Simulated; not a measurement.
# What HF and r²SCAN cost for GaSiPH3

GaSiPH3 (SMILES [SiH-]1[PH2+][Ga]1) has 6 atoms, and is taken here as neutral and with spin multiplicity 2. A run at the r²SCAN-D4/def2-SVP level (83 basis functions) needed 9.0 s, on 1 thread of an AMD EPYC (Zen 3). Every run below took under a minute.

Neighbour distances include: Ga–P 2.69 Å, Ga–Si 2.52 Å, Si–P 2.31 Å, P–H 1.38 Å. Single points, run with an electronic-structure code. Settings: unrestricted. Hardware for each run: 1 thread of an AMD EPYC (Zen 3).

| Method | Basis | Energy (hartree) | Wall time | Notes |
| --- | --- | --- | --- | --- |
| r²SCAN-D4 | def2-SVP (83 functions) | −2556.94306 | 9.0 s | no search from other starts |
| HF | STO-3G (39 functions) | −2525.16247 | 23 s |  |

No cost ratio is given, since the runs differ in settings. ⟨S²⟩ of the unrestricted determinant reaches 1.84, against 0.75 for a pure spin state.

The r²SCAN-D4/def2-SVP run was launched with `dft run input.yaml --threads 1 --pin off --max-ram 2610MiB --events-out events.jsonl --progress --plain --runs-dir runs`.

Each time is the wall time of a single run on a shared host, where other jobs can slow it. The times of the program are those of a development build of December 2026. Unless noted, its times include a search for a lower state from other starts. The results hold for the settings shown, and need not be converged.
